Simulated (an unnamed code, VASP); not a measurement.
# Zn14GeO16 at 5 levels of theory: results, times and hardware

The system is a supercell of composition Zn14GeO16. A run at the HSE06 level (31 atoms, 1×1×1 shifted k mesh) needed 28 s in the unnamed code, on 8 threads of an Intel Xeon Platinum 8259CL (Cascade Lake).

Cell: 31 atoms, edges of 6.560, 6.560 and 10.588 Å, angles of 90°, 90° and 120°, 12.73 Å³ per atom. Single points with forces, computed with the unnamed code. Settings: no spin polarisation. Hardware for each run: 8 threads of an Intel Xeon Platinum 8259CL (Cascade Lake).
- LDA (plane waves to 420 eV with PAW (an earlier set); 1×1×1 shifted mesh): 2.7 s; gap 1.80 eV, largest force 0.576 eV/Å
- PBE (plane waves to 420 eV with PAW (an earlier set); 2×2×2 shifted mesh): 7.7 s; gap 0.92 eV, largest force 0.138 eV/Å
- r²SCAN (plane waves to 500 eV with PAW (an earlier set); 1×1×1 shifted mesh): 4.7 s; gap 2.28 eV, largest force 0.455 eV/Å
- HSE06 (plane waves to 420 eV with PAW (an earlier set); 1×1×1 shifted mesh): 28 s; gap 3.55 eV, largest force 0.644 eV/Å

At the same numerical settings on the same kind of machine, HSE06 took about 10 times as long as LDA. No ratio to LDA is drawn for r²SCAN, since the runs differ in settings. The gap is 1.75 eV wider with HSE06 than with LDA. At one k point in this cell, the results of HSE06 may be off.

Cell: 31 atoms, edges of 6.560, 6.560 and 10.588 Å, angles of 90°, 90° and 120°, 12.73 Å³ per atom. Its atoms' positions may differ from those above. Single point with forces and stress, computed with VASP 6.6.1. Settings: plane waves to 520 eV with PAW (Ge_d, O, Zn); a 1×1×1 k mesh; no spin polarisation. PBE0 (PRECFOCK = Fast) on one NVIDIA H100 GPU and 1 MPI rank on an AMD EPYC 7R13 (Zen 3). Result: gap 2.70 eV, pressure −1.6 GPa, largest force 0.725 eV/Å.

The forces show that the atoms are well away from equilibrium.

The HSE06 run was launched with `dft run input.yaml --threads 8 --pin off --max-ram 18841MiB --backend cpu --events-out ev --progress --plain --runs-dir out`.

Each time is the wall time of a single run on a host shared with other jobs, which makes it rough. The unnamed code was a development build of December 2026, and later builds may differ in speed. Gaps lie between the cell's highest filled and lowest empty level on the k mesh. The 1×1×1 mesh is coarse, and a denser one would cost more. Results belong to these settings; their convergence is not shown here.
